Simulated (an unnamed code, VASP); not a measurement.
# ScAsO3: PBEsol and r²SCAN

The system is a crystal of composition ScAsO3. A relaxation of cell and atoms at the r²SCAN+rVV10 level (10 atoms, 6×6×6 k mesh) needed 76 s in the unnamed code, on 4 threads of an Arm Neoverse V2.

Starting cell: 10 atoms, space group R-3, edges of 7.188 Å, angles of 42.1°, 15.10 Å³ per atom. Relaxation of cell and atoms, computed with the unnamed code. Settings: plane waves to 500 eV with PAW; a 6×6×6 k mesh; no spin polarisation. r²SCAN+rVV10 took 76 s on 4 threads of an Arm Neoverse V2. Result: relaxed volume 14.40 Å³/atom, gap 3.08 eV.

The cell is the same as at the start above. Single point with forces and stress, run with VASP 6.6.1. Settings: plane waves to 600 eV with PAW (As, O, Sc_sv); a 6×6×6 k mesh; no spin polarisation; PBEsol. Result: gap 2.67 eV, pressure 1.0 GPa, largest force 0.284 eV/Å.

The r²SCAN+rVV10 run was launched with `dft run input.yaml --threads 4 --pin off --max-ram 4608MiB --backend cpu --events-out ev --progress --plain --runs-dir out`.

Each time is the wall time of a single run on a shared host, where other jobs can slow it. The times of the unnamed code are those of a development build of December 2026. Gaps are read on the k mesh, which can miss the band edges. Results belong to these settings; their convergence is not shown here.
